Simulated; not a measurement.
# NbB7: results and run times by method

NbB7 has 8 atoms, and is taken here with a charge of −1 and with spin multiplicity 2. A run at the PBE0-D4/def2-TZVPD level (299 basis functions) took 4.7 s, on one NVIDIA H100 GPU and 2 threads of an AMD EPYC 7R13 (Zen 3). Every run below took under ten seconds.

Neighbour distances: Nb–B 2.14 to 2.48 Å, B–B 1.57 to 1.84 Å. Single points, computed with an electronic-structure code. Settings: def2-TZVPD (299 functions); unrestricted; no search from other starts; core potential. Each one ran with one NVIDIA H100 GPU and 2 threads of an AMD EPYC 7R13 (Zen 3).

| Method | Energy (hartree) | Wall time | Notes |
| --- | --- | --- | --- |
| PBE-D4 | −230.60473 | 2.3 s | started from an earlier run |
| r²SCAN-D4 | −230.75271 | 4.5 s | started from an earlier run |
| PBE0-D4 | −230.57623 | 4.7 s |  |

No ratio to PBE-D4 is drawn for r²SCAN-D4 or PBE0-D4, because of different settings or a start from an earlier run.

The PBE0-D4 run was launched with `dft run in.yaml --threads 2 --pin off --events-out ev --progress --plain --max-ram 31744MiB --backend cuda --devices 0, --max-vram 18GiB`.

Times are wall-clock times, each measured once on a shared host, where other jobs can slow it. Other jobs may have used the GPU too. The program was a development build of December 2026, and later builds may differ in speed. The results hold for the settings shown, and need not be converged.
